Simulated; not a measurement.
The cost of calculations on BPH2O2

BPH2O2 (SMILES O=BOP) has 6 atoms, and is taken here as neutral and with spin multiplicity 3, which need not be its ground state. A run at the PBE0/def2-TZVPD level (178 basis functions) needed 5.7 s, on 2 threads of an Arm Neoverse V2. Every run below took under ten seconds.

Neighbour distances: P–O 1.70 Å, B–O 1.21 to 1.32 Å, P–H 1.43 Å. Single point, computed with an electronic-structure code. Settings: def2-TZVPD (178 functions); unrestricted. PBE0 took 5.7 s on 2 threads of an Arm Neoverse V2. Result: energy −517.54007 hartree.

Another geometry was used too. Neighbour distances: P–O 1.66 Å, B–O 1.20 to 1.29 Å, P–H 1.41 Å. Single point, run with an electronic-structure code. Settings: def2-SVP (70 functions); unrestricted; no search from other starts. r²SCAN-D4 took 1.6 s on 2 threads of an Arm Neoverse V2. Result: energy −517.40518 hartree.

The PBE0/def2-TZVPD run was launched with:
    dft run input.yaml --threads 2 --pin off --max-ram 4350MiB --events-out events.jsonl --progress --plain --runs-dir runs

Each time is the wall time of a single run on a shared host, where other jobs can slow it. The program was a development build of December 2026, and later builds may differ in speed. Unless noted, its times include a search for a lower state from other starts. Results belong to these settings; their convergence is not shown here.
